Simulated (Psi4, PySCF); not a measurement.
# C2ClFN at 2 levels of theory: results, times and hardware

C2ClFN (SMILES Fc1n[c+]1Cl) has 5 atoms, and is taken here with a charge of +1 and with spin multiplicity 1. A run at the MP2/cc-pVTZ level (154 basis functions) finished in 2.8 s in Psi4, on 1 thread of an Intel Xeon 6975P-C (Granite Rapids).

Neighbour distances: C–Cl 1.61 Å, C–F 1.26 Å, C–N 1.34 to 1.38 Å, C–C 1.36 Å. Single point, computed with Psi4 1.11. Settings: cc-pVTZ (154 functions); density fitting; density fitting for correlation. MP2 (9 frozen orbitals) took 2.8 s on 1 thread of an Intel Xeon 6975P-C (Granite Rapids). Result: energy −689.70763 hartree, correlation energy −0.89744 hartree.

Another geometry was used too. Neighbour distances: C–Cl 1.67 Å, C–F 1.28 Å, C–N 1.31 to 1.35 Å, C–C 1.34 Å. Single point, run with PySCF 2.14.0. Settings: 6-311G** (103 functions); density fitting with cc-pvtz-jkfit; Cartesian functions; BLYP-D4 on 1 thread of an Arm Neoverse V1. Result: energy −690.61515 hartree, HOMO–LUMO gap 4.08 eV.

The MP2/cc-pVTZ run was launched with `psi4 input.in input.out -n 1`.

Each time is the wall time of a single run on a host shared with other jobs, which makes it rough. Results belong to these settings; their convergence is not shown here.
